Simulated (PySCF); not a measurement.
# C5H11O2: results and run times by method

C5H11O2 (SMILES COC([O-])C(C)C) has 18 atoms, and is taken here with a charge of −1 and with spin multiplicity 1. An NMR calculation at the PBE0/pcSseg-1 level (174 basis functions) needed 22 s in PySCF, on 1 thread of an Arm Neoverse V1. Every run below took under a minute.

Neighbour distances: C–O 1.29 to 1.53 Å, C–C 1.52 to 1.56 Å, C–H 1.10 to 1.14 Å. NMR calculation, run with PySCF 2.14.0 (with in-house routines). Settings: pcSseg-1 (174 functions); density fitting. PBE0 took 22 s on 1 thread of an Arm Neoverse V1. Result: mean C shielding 136.3 ppm, mean H shielding 29.51 ppm, HOMO–LUMO gap 5.59 eV.

The geometry is the same as above. Single point, computed with PySCF 2.14.0 (with in-house routines). Settings: ma-def2-SVP (181 functions); density fitting. ωB97X-D3(BJ) took 12 s on 1 thread of an Arm Neoverse V1. Result: energy −347.50735 hartree, HOMO–LUMO gap 7.71 eV.

Times are wall-clock times, each measured once on a shared host, where other jobs can slow it. Results belong to these settings; their convergence is not shown here.
